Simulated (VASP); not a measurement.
# The cost of calculations on Li32Cl31

The system is a supercell of composition Li32Cl31. A run at the HSE06 level (63 atoms, 1×1×1 k mesh) took 10 min in VASP, with 8 MPI ranks on an Intel Xeon Platinum 8488C (Sapphire Rapids).

Cell: 63 atoms, edges of 10.260 Å, angles of 90°, 17.14 Å³ per atom. Single points with forces, stress, populations and fields on a grid, run with VASP 6.6.1. Settings: plane waves to 650 eV with PAW (Cl, Li_sv); a 1×1×1 k mesh; spin-polarised; total moment held.

| Method | Pressure (GPa) | Largest force (eV/Å) | Net moment (μB) | Wall time | Hardware | Notes |
| --- | --- | --- | --- | --- | --- | --- |
| PBE | 0.3 | 0.007 | 1.00 | 17 min | 1 MPI rank, AMD EPYC (Zen 5) |  |
| HSE06 | −0.4 | 0.014 | 1.00 | 10 min | 8 MPI ranks, Intel Xeon Platinum 8488C (Sapphire Rapids) | PRECFOCK = Fast |

No cost ratio is given, since the runs differ in hardware and settings. The time of HSE06 includes a first step with PBE, which took 2.4 min.

Each step of the HSE06 run was launched with `mpirun -np 8 vasp_gam > vasp.out`.

Each time is the wall time of a single run on a shared host, where other jobs can slow it. Results belong to these settings; their convergence is not shown here.
